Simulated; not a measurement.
# Si32C31: results and run times by method

The system is a supercell of composition Si32C31 with a charge of −1 per cell. A run at the HSE06 level (63 atoms, 1×1×1 shifted k mesh) needed 44 s, on one NVIDIA H100 GPU and 2 threads of an AMD EPYC 7R13 (Zen 3). Every run below took under a minute.

Cell: 63 atoms, edges of 8.714 Å, angles of 90°, 10.50 Å³ per atom. Single point with forces, populations and analysis of states, computed with an electronic-structure code. Settings: plane waves to 420 eV with PAW; a 1×1×1 shifted k mesh; spin-polarised; symmetry off. HSE06 took 44 s on one NVIDIA H100 GPU and 2 threads of an AMD EPYC 7R13 (Zen 3). Result: largest force 0.220 eV/Å.

At one k point in this cell, the results of HSE06 may be off.

Starting cell: 63 atoms, edges of 8.714 Å, angles of 90°, 10.50 Å³ per atom. Its atoms' positions may differ from those above. Relaxation of the atoms, run with an electronic-structure code. Further output: populations. Settings: plane waves to 420 eV with PAW; a 1×1×1 shifted k mesh; spin-polarised; symmetry off. PBEsol took 38 s on one NVIDIA H100 GPU and 2 threads of an AMD EPYC 7R13 (Zen 3). Result: gap 0.31 eV, net moment 1.00 μB.

The HSE06 run was launched with `dft run in.yaml --threads 2 --pin off --max-ram 20900MiB --runs-dir r --events-out ev --progress --plain --backend cuda --devices 0, --max-vram 18GiB`.

Each time is the wall time of a single run on a host shared with other jobs, which makes it rough. Other jobs may have used the GPU too. The program was a development build of December 2026, and later builds may differ in speed. With spin, its times can include a search for a lower state. Gaps lie between the cell's highest filled and lowest empty level on the k mesh. The 1×1×1 mesh is coarse, and a denser one would cost more. The results hold for the settings shown, and need not be converged.
